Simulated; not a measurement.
# What PBE and CCSD(T) cost for CH4GeOSe

CH4GeOSe (SMILES O=C[Se][GeH3]) has 8 atoms, and is taken here as neutral and with spin multiplicity 1. A run at the CCSD(T)/def2-TZVPP level (214 basis functions) finished in 2.7 min, on 4 threads of an Arm Neoverse V2. Every run below took under five minutes.

Neighbour distances include: Ge–Se 2.37 Å, C–Se 1.92 Å, C–O 1.19 Å, Ge–H 1.53 Å. Single points, computed with an electronic-structure code. Hardware for each run: 4 threads of an Arm Neoverse V2.

| Method | Basis | Energy (hartree) | Correlation energy (hartree) | HOMO–LUMO gap (eV) | Dipole (D) | Wall time | Notes |
| --- | --- | --- | --- | --- | --- | --- | --- |
| PBE-D4 | def2-TZVPP (214 functions) | −4593.55233 | – | 4.15 | 0.97 | 2.8 s | also forces |
| r²SCAN-D4 | def2-TZVPP (214 functions) | −4594.27296 | – | 4.60 | 0.96 | 5.0 s | also forces |
| PBE0-D4 | def2-TZVPP (214 functions) | −4593.67986 | – | 6.28 | – | 3.3 s |  |
| ωB97M-V | def2-TZVPP (214 functions) | −4594.05141 | – | 10.60 | 0.99 | 12 s | also forces |
| ωB97X-V | def2-TZVPP (214 functions) | −4593.89780 | – | 10.81 | – | 8.0 s |  |
| B2PLYP | def2-TZVPP (214 functions) | −4593.51767 | – | – | – | 6.0 s | 20 frozen orbitals |
| MP2 | def2-QZVPP (412 functions) | −4591.93633 | −1.51757 | – | – | 23 s | 20 frozen orbitals |
| CCSD(T) | def2-TZVPP (214 functions) | −4591.30240 | −0.97817 | – | – | 2.7 min | 20 frozen orbitals |

At the same numerical settings on the same kind of machine, r²SCAN-D4/def2-TZVPP took about 1.8 times as long as PBE-D4/def2-TZVPP, and ωB97M-V/def2-TZVPP about 4.2 times. No ratio to PBE-D4/def2-TZVPP is drawn for the other higher levels, since the runs differ in settings.

The CCSD(T)/def2-TZVPP run was launched with `dft run in.yaml --threads 4 --pin off --events-out ev --progress --plain --max-ram 10444MiB`.

Times are wall-clock times, each measured once on a shared host, where other jobs can slow it. The program was a development build of December 2026, and later builds may differ in speed. Unless noted, its times include a search for a lower state from other starts. Results belong to these settings; their convergence is not shown here.
